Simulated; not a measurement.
# The cost of calculations on MgAg6

MgAg6 has 7 atoms, and is taken here with a charge of +1 and with spin multiplicity 2. A run at the RPA@PBE/def2-TZVP level (272 basis functions) needed 53 s, on 4 threads of an Arm Neoverse V1, building on an earlier run. Every run below took under five minutes.

Neighbour distances: Ag–Ag 2.70 to 2.90 Å, Mg–Ag 2.81 to 2.90 Å. Single points, run with an electronic-structure code. Settings: def2-TZVP (272 functions); unrestricted; no search from other starts; core potential; started from an earlier run. Hardware for each run: 4 threads of an Arm Neoverse V1.

| Method | Energy (hartree) | Correlation energy (hartree) | Wall time | Notes |
| --- | --- | --- | --- | --- |
| PBE-D4 | −1081.98678 | – | 18 s | also forces |
| B97M-V | −1081.91442 | – | 89 s |  |
| r²SCAN-D4 | −1082.28829 | – | 37 s |  |
| BHLYP-D4 | −1081.41611 | – | 37 s |  |
| LC-ωPBE | −1081.98245 | – | 51 s |  |
| PBE0-D4 | −1081.87018 | – | 30 s |  |
| MP2 | −1079.36708 | −3.14560 | 47 s | 1 frozen orbital |
| RPA@PBE | −1080.16417 | −4.08875 | 53 s | 1 frozen orbital |

No ratio to PBE-D4 is drawn for the higher levels, since the runs differ in settings.

The RPA@PBE run was launched with `dft run in.yaml --threads 4 --pin off --events-out ev --progress --plain --max-ram 4787MiB`.

Times are wall-clock times, each measured once on a host shared with other jobs, which makes it rough. The times of the program are those of a development build of December 2026. Results belong to these settings; their convergence is not shown here.
